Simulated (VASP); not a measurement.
# Zn2Sn5N at 2 levels of theory: results, times and hardware

The system is a crystal of composition Zn2Sn5N. A run at the r²SCAN level (8 atoms, 12×12×2 k mesh) took 34 min in VASP, with 1 MPI rank on an AMD EPYC (Zen 5).

Cell: 8 atoms, space group P-3m1, edges of 3.325, 3.325 and 18.203 Å, angles of 90°, 90° and 120°, 21.78 Å³ per atom. Single points with forces and stress, run with VASP 6.6.1. Settings: a 12×12×2 k mesh; no spin polarisation.
- PBE (plane waves to 520 eV with PAW (N, Sn_d, Zn); also fields on a grid): 5.8 min with 1 MPI rank on an Intel Xeon 6975P-C (Granite Rapids); no gap, pressure 0.1 GPa, largest force 0.030 eV/Å
- r²SCAN (plane waves to 660 eV with PAW (N, Sn_d, Zn)): 34 min with 1 MPI rank on an AMD EPYC (Zen 5); no gap, pressure −1.9 GPa, largest force 0.156 eV/Å

No ratio is drawn from the two times, since the runs differ in hardware and settings. The time of r²SCAN includes a first step with PBE, which took 7.9 min. A busy host probably lengthened the run of PBE.

Each step of the r²SCAN run was launched with `mpirun -np 1 vasp_std > vasp.out`.

Each time is the wall time of a single run on a shared host, where other jobs can slow it. Results belong to these settings; their convergence is not shown here.
